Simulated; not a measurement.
# How long does r²SCAN take for CH2NSe?

CH2NSe (SMILES N=[C][SeH]) has 5 atoms, and is taken here as neutral and with spin multiplicity 2. A run at the r²SCAN-D4/def2-SVP level (70 basis functions) needed 2.8 s, on 1 thread of an Arm Neoverse V2. Every run below took under ten seconds.

Neighbour distances: C–Se 1.88 Å, C–N 1.20 Å, Se–H 1.46 Å, N–H 1.01 Å. Single points, computed with an electronic-structure code. Settings: unrestricted. Each one ran with 1 thread of an Arm Neoverse V2.

| Method | Basis | Energy (hartree) | Wall time | Notes |
| --- | --- | --- | --- | --- |
| r²SCAN-D4 | def2-SVP (70 functions) | −2495.10483 | 2.8 s | no search from other starts |
| HF | STO-3G (30 functions) | −2465.74492 | 0.34 s |  |

No cost ratio is given, since the runs differ in settings.

The r²SCAN-D4/def2-SVP run was launched with `dft run input.yaml --threads 1 --pin off --max-ram 2610MiB --events-out events.jsonl --progress --plain --runs-dir runs`.

Times are wall-clock times, each measured once on a shared host, where other jobs can slow it. The times of the program are those of a development build of December 2026. Unless noted, its times include a search for a lower state from other starts. Results belong to these settings; their convergence is not shown here.
